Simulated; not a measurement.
The cost of calculations on Sr4Ti3O10

The system is a crystal of composition Sr4Ti3O10. A run at the HSE06 level (17 atoms, 6×6×6 k mesh) took 4.4 min, on one NVIDIA H100 GPU and 4 threads of an AMD EPYC 7R13 (Zen 3).

Cell: 17 atoms, space group I4/mmm, edges of 14.341 Å, angles of 164.4°, 164.4° and 22.2°, 12.62 Å³ per atom. Single points with forces, stress and bands on a path, computed with an electronic-structure code. Settings: no spin polarisation. Hardware for each run: one NVIDIA H100 GPU and 4 threads of an AMD EPYC 7R13 (Zen 3).

Method  Basis        k mesh    Gap (eV)  Pressure (GPa)  Largest force (eV/Å)  Wall time  Notes
PBE     PAW, 420 eV  10×10×10  1.89      3.6             0.202                 8.6 s      also fields on a grid
r²SCAN  PAW, 500 eV  10×10×10  2.26      0.0             0.002                 9.0 s
HSE06   PAW, 420 eV  6×6×6     3.36      −1.5            0.251                 4.4 min
PBE0    PAW, 420 eV  6×6×6     4.11      −1.6            0.255                 4.3 min

No ratio to PBE is drawn for r²SCAN, HSE06 or PBE0, since the runs differ in settings.

Starting cell: 17 atoms, space group I4/mmm, edges of 14.434 Å, angles of 164.3°, 164.3° and 22.2°, 12.90 Å³ per atom. Relaxations of cell and atoms, computed with an electronic-structure code. Settings: a 10×10×10 k mesh; no spin polarisation. Each run used 4 threads of an Arm Neoverse V1.

Method      Basis        Relaxed volume (Å³/atom)  Gap (eV)  Wall time  Notes
PBE-D3(BJ)  PAW, 420 eV  12.63                     1.89      5.1 min
r²SCAN      PAW, 500 eV  12.62                     2.26      11 min     also fields on a grid

No ratio is drawn from the two times, since the runs differ in settings.

The r²SCAN (relaxation) run was launched with:
    dft run input.yaml --threads 4 --pin off --max-ram 10240MiB --backend cpu --events-out ev --progress --plain --runs-dir out

Times are wall-clock times, each measured once on a shared host, where other jobs can slow it. Other jobs may have used the GPU too. The program was a development build of December 2026, and later builds may differ in speed. Gaps are read on the k mesh, which can miss the band edges. The results hold for the settings shown, and need not be converged.
